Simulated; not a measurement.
C2H6O at 2 levels of theory: results, times and hardware

C2H6O has 9 atoms, and is taken here with a charge of −1 and with spin multiplicity 2. A run at the PBE0/def2-TZVPD level (168 basis functions) took 5.7 s, on 1 thread of an Intel Xeon 6975P-C (Granite Rapids). Every run below took under ten seconds.

Neighbour distances: C–O 1.41 Å, C–C 1.51 Å, O–H 0.96 Å, C–H 1.09 to 1.10 Å. Single point, computed with an electronic-structure code. Settings: 3-21G (39 functions); unrestricted. CCSD(T) (3 frozen orbitals) took 1.9 s on 1 thread of an AMD EPYC 7R43 (Zen 3). Result: energy −153.32828 hartree, correlation energy −0.35317 hartree.

Another geometry was used too. Neighbour distances: C–O 1.42 Å, C–C 1.52 Å, O–H 0.97 Å, C–H 1.10 Å. Single point, run with an electronic-structure code. Settings: def2-TZVPD (168 functions); unrestricted; no search from other starts. PBE0 took 5.7 s on 1 thread of an Intel Xeon 6975P-C (Granite Rapids). Result: energy −154.87853 hartree.

The PBE0/def2-TZVPD run was launched with:
    dft run input.yaml --threads 1 --pin off --max-ram 2610MiB --events-out events.jsonl --progress --plain --runs-dir runs

Each time is the wall time of a single run on a shared host, where other jobs can slow it. The program was a development build of December 2026, and later builds may differ in speed. Unless noted, its times include a search for a lower state from other starts. The results hold for the settings shown, and need not be converged.
